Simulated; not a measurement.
# What PBE and CCSD(T) cost for Co2Si4

Co2Si4 has 6 atoms, and is taken here as neutral and with spin multiplicity 5, which need not be its ground state. A run at the CCSD(T)/def2-SVP level (134 basis functions) needed 4.5 min, on 4 threads of an Arm Neoverse V1, building on an earlier run. Every run below took under five minutes.

Neighbour distances: Co–Si 2.18 to 2.29 Å, Si–Si 2.42 to 2.67 Å. Single points, run with an electronic-structure code. Settings: unrestricted; no search from other starts. Each run used 4 threads of an Arm Neoverse V1.

| Method | Basis | Energy (hartree) | Correlation energy (hartree) | Wall time | Notes |
| --- | --- | --- | --- | --- | --- |
| PBE-D4 | def2-TZVP (238 functions) | −3922.59344 | – | 14 s | started from an earlier run |
| r²SCAN-D4 | def2-TZVP (238 functions) | −3923.44764 | – | 78 s | started from an earlier run |
| HF | STO-3G (72 functions) | −3875.22219 | – | 4.0 s |  |
| LC-ωPBE | def2-TZVP (238 functions) | −3922.67919 | – | 52 s | started from an earlier run |
| PBE0-D4 | def2-TZVP (238 functions) | −3922.59269 | – | 2.5 min | started from an earlier run |
| B2PLYP | def2-TZVP (238 functions) | −3922.61956 | – | 80 s | 30 frozen orbitals; started from an earlier run |
| MP2 | def2-TZVP (238 functions) | −3919.86645 | −1.56373 | 54 s | 30 frozen orbitals; started from an earlier run |
| CCSD(T) | def2-SVP (134 functions) | −3918.72872 | −1.20360 | 4.5 min | 30 frozen orbitals; started from an earlier run |

No ratio to PBE-D4/def2-TZVP is drawn for the higher levels, because of different settings or a start from an earlier run. ⟨S²⟩ of the unrestricted determinant reaches 10.52, against 6.00 for a pure spin state. The T1 diagnostic reaches 0.092, so coupled cluster is less dependable here than usual.

The CCSD(T)/def2-SVP run was launched with `dft run in.yaml --threads 4 --pin off --events-out ev --progress --plain --max-ram 4787MiB`.

Each time is the wall time of a single run on a host shared with other jobs, which makes it rough. The program was a development build of December 2026, and later builds may differ in speed. The results hold for the settings shown, and need not be converged.
